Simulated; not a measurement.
# AlSiH7O4: results and run times by method

AlSiH7O4 (SMILES O[SiH](O)[O][AlH2-][OH2+]) has 13 atoms, and is taken here as neutral and with spin multiplicity 1. A run at the CCSD(T)/def2-SVP level (127 basis functions) needed 15 s, on 2 threads of an Intel Xeon Platinum 8488C (Sapphire Rapids). Every run below took under a minute.

Neighbour distances include: Si–O 1.61 to 1.71 Å, Al–O 1.77 to 1.97 Å, Si–H 1.48 Å, Al–H 1.59 to 1.60 Å. Single points, computed with an electronic-structure code. Hardware for each run: 2 threads of an Intel Xeon Platinum 8488C (Sapphire Rapids).

| Method | Basis | Energy (hartree) | Correlation energy (hartree) | Wall time | Notes |
| --- | --- | --- | --- | --- | --- |
| MP2 | def2-TZVPP (306 functions) | −835.98280 | −1.18630 | 10 s | 14 frozen orbitals |
| CCSD(T) | def2-SVP (127 functions) | −835.19850 | −0.98686 | 15 s | 14 frozen orbitals |

No cost ratio is given, since the runs differ in settings.

Another geometry was used too. Neighbour distances include: Si–O 1.60 to 1.66 Å, Al–O 1.72 to 1.90 Å, Si–H 1.45 Å, Al–H 1.54 to 1.55 Å. Single point, computed with an electronic-structure code. Settings: def2-SVP (127 functions); no search from other starts. r²SCAN-D4 took 2.4 s on 2 threads of an Arm Neoverse V2. Result: energy −836.64455 hartree, HOMO–LUMO gap 6.56 eV.

The CCSD(T)/def2-SVP run was launched with `dft run input.yaml --threads 2 --pin off --max-ram 6090MiB --events-out events.jsonl --progress --plain --runs-dir runs`.

Times are wall-clock times, each measured once on a shared host, where other jobs can slow it. The program was a development build of December 2026, and later builds may differ in speed. Unless noted, its times include a search for a lower state from other starts. Results belong to these settings; their convergence is not shown here.
